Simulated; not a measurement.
What PBE and HSE06 cost for MgAl15N16

The system is a supercell of composition MgAl15N16. A run at the HSE06 level (32 atoms, 1×1×1 shifted k mesh) needed 21 s, on one NVIDIA H100 GPU and 2 threads of an AMD EPYC 7R13 (Zen 3), building on an earlier run. Every run below took under a minute.

Cell: 32 atoms, edges of 6.260, 6.260 and 10.035 Å, angles of 90°, 90° and 120°, 10.64 Å³ per atom. Single points with forces, computed with an electronic-structure code. Settings: a 1×1×1 shifted k mesh; spin-polarised; total moment held. Hardware for each run: one NVIDIA H100 GPU and 2 threads of an AMD EPYC 7R13 (Zen 3).

Method  Basis                         Gap (eV)  Largest force (eV/Å)  Net moment (μB)  Wall time  Notes
PBE     PAW (an earlier set), 550 eV  0.14      0.014                 1.00             4.2 s
r²SCAN  PAW (an earlier set), 500 eV  0.25      0.301                 1.00             4.0 s
HSE06   PAW (an earlier set), 420 eV  1.02      0.669                 1.00             21 s       started from an earlier run; also populations, field gradients and analysis of states

No ratio to PBE is drawn for r²SCAN or HSE06, since the runs differ in settings. At one k point in this cell, the results of HSE06 may be off.

Times are wall-clock times, each measured once on a host shared with other jobs, which makes it rough. Other jobs may have used the GPU too. The program was a development build of December 2026, and later builds may differ in speed. With spin, its times can include a search for a lower state. Gaps lie between the cell's highest filled and lowest empty level on the k mesh. The 1×1×1 mesh is coarse, and a denser one would cost more. Results belong to these settings; their convergence is not shown here.
